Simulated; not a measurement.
BSi2H7O2 at 2 levels of theory: results, times and hardware

BSi2H7O2 (SMILES [SiH3]OBO[SiH3]) has 12 atoms, and is taken here as neutral and with spin multiplicity 3, which need not be its ground state. A run at the PBE0/def2-SVPD level (170 basis functions) finished in 59 s, on 2 threads of an Intel Xeon Platinum 8375C (Ice Lake). Every run below took under five minutes.

Neighbour distances: Si–O 1.68 Å, B–O 1.35 to 1.36 Å, Si–H 1.49 Å, B–H 1.21 Å. Single point, computed with an electronic-structure code. Settings: def2-SVPD (170 functions); unrestricted. PBE0 took 59 s on 2 threads of an Intel Xeon Platinum 8375C (Ice Lake). Result: energy −757.63142 hartree.

Another geometry was used too. Neighbour distances: Si–O 1.65 to 1.66 Å, B–O 1.35 to 1.36 Å, Si–H 1.48 to 1.49 Å, B–H 1.20 Å. Single point, run with an electronic-structure code. Settings: STO-3G (40 functions); unrestricted. PBEsol-D4 took 4.5 s on 4 threads of an Arm Neoverse V2. Result: energy −746.99153 hartree.

The PBE0/def2-SVPD run was launched with:
    dft run input.yaml --threads 2 --pin off --max-ram 5220MiB --events-out events.jsonl --progress --plain --runs-dir runs

Each time is the wall time of a single run on a shared host, where other jobs can slow it. The program was a development build of December 2026, and later builds may differ in speed. Unless noted, its times include a search for a lower state from other starts. Results belong to these settings; their convergence is not shown here.
